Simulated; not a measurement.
# C3H5F2In: results and run times by method

C3H5F2In (SMILES C=C[CH2][In]([F])[F]) has 11 atoms, and is taken here as neutral and with spin multiplicity 1. A run at the CCSD(T)/def2-TZVPP level (275 basis functions) finished in 4.5 min, on 4 threads of an Intel Xeon Platinum 8488C (Sapphire Rapids). Every run below took under five minutes.

Neighbour distances: In–F 1.94 Å, In–C 2.14 Å, C–C 1.32 to 1.49 Å, C–H 1.08 to 1.09 Å. Single points, computed with an electronic-structure code. Settings: core potential. Each one ran with 4 threads of an Intel Xeon Platinum 8488C (Sapphire Rapids).

| Method | Basis | Energy (hartree) | Correlation energy (hartree) | HOMO–LUMO gap (eV) | Dipole (D) | Wall time | Notes |
| --- | --- | --- | --- | --- | --- | --- | --- |
| BLYP-D4 | def2-TZVPP (275 functions) | −507.22644 | – | 4.59 | – | 1.8 s |  |
| revPBE-D4 | def2-TZVPP (275 functions) | −507.29155 | – | 4.79 | – | 1.8 s |  |
| B97M-V | def2-TZVPP (275 functions) | −507.25342 | – | 5.01 | – | 7.0 s |  |
| r²SCAN-D4 | def2-TZVPP (275 functions) | −507.23963 | – | 5.19 | 5.05 | 3.7 s | also forces |
| HSE06-D4 | def2-TZVPP (275 functions) | −506.97133 | – | 6.01 | – | 3.2 s |  |
| PBE0-D4 | def2-TZVPP (275 functions) | −506.98818 | – | 6.78 | – | 2.8 s |  |
| r²SCAN0-D4 | def2-TZVPP (275 functions) | −507.16253 | – | 7.09 | – | 4.0 s |  |
| PBE-QIDH | def2-TZVPP (275 functions) | −506.73610 | – | – | – | 6.0 s | 9 frozen orbitals |
| MP2 | def2-QZVPP (517 functions) | −506.33940 | −1.55405 | – | – | 22 s | 9 frozen orbitals |
| RPA@PBE | def2-TZVPP (275 functions) | −506.64422 | −1.96159 | – | – | 6.5 s | 9 frozen orbitals |
| CCSD(T) | def2-TZVPP (275 functions) | −506.11539 | −1.34702 | – | – | 4.5 min | 9 frozen orbitals |

With matching settings and hardware, PBE-QIDH/def2-TZVPP took about 3.3 times as long as BLYP-D4/def2-TZVPP, RPA@PBE/def2-TZVPP about 3.6 times and CCSD(T)/def2-TZVPP about 150 times. No ratio to BLYP-D4/def2-TZVPP is drawn for r²SCAN-D4/def2-TZVPP or MP2/def2-QZVPP, since the runs differ in settings.

The CCSD(T)/def2-TZVPP run was launched with `dft run in.yaml --threads 4 --pin off --events-out ev --progress --plain --max-ram 11315MiB`.

Times are wall-clock times, each measured once on a host shared with other jobs, which makes it rough. The program was a development build of December 2026, and later builds may differ in speed. Unless noted, its times include a search for a lower state from other starts. The results hold for the settings shown, and need not be converged.
